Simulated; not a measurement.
# What PBE and PBE0 cost for C2H2OS

C2H2OS (SMILES SC1=CO1) has 6 atoms, and is taken here as neutral and with spin multiplicity 1. A geometry optimisation at the PBE0/def2-SVP level (70 basis functions) finished in 53 s, on 2 threads of an Arm Neoverse V1. Every run below took under a minute.

Neighbour distances at the start include: C–S 1.58 Å, C–O 1.37 to 1.61 Å, C–C 1.29 Å, S–H 1.35 Å. Geometry optimisations, run with an electronic-structure code. Settings: def2-SVP (70 functions).
- PBE-D4: 13 s on 2 threads of an Arm Neoverse V2; energy −550.11019 hartree, dipole 2.49 D
- PBE0 (unrestricted): 53 s on 2 threads of an Arm Neoverse V1; energy −550.12687 hartree, dipole 2.69 D

No ratio is drawn from the two times, since the runs differ in hardware and settings.

The PBE0 run was launched with `dft run input.yaml --threads 2 --pin off --max-ram 3072MiB --backend cpu --events-out ev --progress --plain --runs-dir out`.

Each time is the wall time of a single run on a shared host, where other jobs can slow it. The times of the program are those of a development build of December 2026. Unless noted, its times include a search for a lower state from other starts. The results hold for the settings shown, and need not be converged.
